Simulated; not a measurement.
# What PBE and RPA@PBE cost for Ga8P8H22

Ga8P8H22 has 38 atoms, and is taken here as neutral and with spin multiplicity 1. A run at the RPA@PBE/def2-SVP level (510 basis functions) took 22 s, on one NVIDIA H100 GPU and 2 threads of an AMD EPYC 7R13 (Zen 3), building on an earlier run.

Neighbour distances: Ga–P 2.37 to 2.46 Å, Ga–H 1.57 to 1.58 Å, P–H 1.43 Å. Single points, computed with an electronic-structure code. Settings: no search from other starts. Hardware for each run: one NVIDIA H100 GPU and 2 threads of an AMD EPYC 7R13 (Zen 3).

| Method | Basis | Energy (hartree) | Correlation energy (hartree) | HOMO–LUMO gap (eV) | Dipole (D) | Wall time | Notes |
| --- | --- | --- | --- | --- | --- | --- | --- |
| PBE-D4 | def2-SVP (510 functions) | −18136.89129 | – | 4.22 | – | 9.5 s | density fitting; started from an earlier run |
| r²SCAN-D4 | def2-SVP (510 functions) | −18140.24641 | – | 4.64 | – | 11 s | density fitting; started from an earlier run |
| HF | STO-3G (238 functions) | −17915.89336 | – | 12.72 | – | 11 s |  |
| PBE0-D4 | def2-SVP (510 functions) | −18137.49247 | – | 5.96 | 0.15 | 14 s | density fitting; started from an earlier run; also forces |
| r²SCANh-D4 | def2-SVP (510 functions) | −18140.15057 | – | 5.26 | – | 17 s | density fitting; started from an earlier run |
| B2PLYP | def2-SVP (510 functions) | −18136.34228 | – | – | – | 18 s | 112 frozen orbitals; density fitting; started from an earlier run |
| MP2 | def2-SVP (510 functions) | −18124.96882 | −2.76658 | – | – | 19 s | 112 frozen orbitals; started from an earlier run |
| RPA@PBE | def2-SVP (510 functions) | −18126.29398 | −4.38418 | – | – | 22 s | 112 frozen orbitals; started from an earlier run |

No ratio to PBE-D4/def2-SVP is drawn for the higher levels, because of different settings or a start from an earlier run.

The RPA@PBE/def2-SVP run was launched with `dft run in.yaml --threads 2 --pin off --events-out ev --progress --plain --max-ram 32768MiB --backend cuda --devices 0, --max-vram 18GiB`.

Each time is the wall time of a single run on a host shared with other jobs, which makes it rough. Other jobs may have used the GPU too. The program was a development build of December 2026, and later builds may differ in speed. The results hold for the settings shown, and need not be converged.
